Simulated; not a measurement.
# Timings for BGe2HOCl: r²SCAN, CCSD(T) and more

BGe2HOCl has 6 atoms, and is taken here with a charge of +1 and with spin multiplicity 1. A run at the CCSD(T)/def2-SVP level (115 basis functions) finished in 23 s, on 2 threads of an Arm Neoverse V2.

Neighbour distances include: Ge–Ge 2.65 Å, Ge–Cl 2.35 to 2.47 Å, Ge–O 2.19 Å, B–O 1.22 Å. Single points, run with an electronic-structure code. Each one ran with 2 threads of an Arm Neoverse V2.

| Method | Basis | Energy (hartree) | Correlation energy (hartree) | HOMO–LUMO gap (eV) | Wall time | Notes |
| --- | --- | --- | --- | --- | --- | --- |
| PBE0 | def2-TZVPD (240 functions) | −4713.95757 | – | 2.69 | 16 s | also forces |
| MP2 | def2-TZVPP (214 functions) | −4711.19495 | −0.93789 | – | 9.6 s | 25 frozen orbitals |
| CCSD(T) | def2-SVP (115 functions) | −4710.28565 | −0.83508 | – | 23 s | 25 frozen orbitals |

No ratio to PBE0/def2-TZVPD is drawn for MP2/def2-TZVPP or CCSD(T)/def2-SVP, since the runs differ in settings.

Another geometry was used too. Neighbour distances include: Ge–Ge 2.55 Å, Ge–Cl 2.25 to 2.37 Å, Ge–O 2.22 Å, B–O 1.19 Å. Single point, computed with an electronic-structure code. Settings: def2-SVP (115 functions); no search from other starts. r²SCAN-D4 took 2.9 s on 2 threads of an Arm Neoverse V2. Result: energy −4713.84971 hartree, HOMO–LUMO gap 1.32 eV.

The CCSD(T)/def2-SVP run was launched with `dft run input.yaml --threads 2 --pin off --max-ram 4350MiB --events-out events.jsonl --progress --plain --runs-dir runs`.

Each time is the wall time of a single run on a shared host, where other jobs can slow it. The program was a development build of December 2026, and later builds may differ in speed. Unless noted, its times include a search for a lower state from other starts. The results hold for the settings shown, and need not be converged.
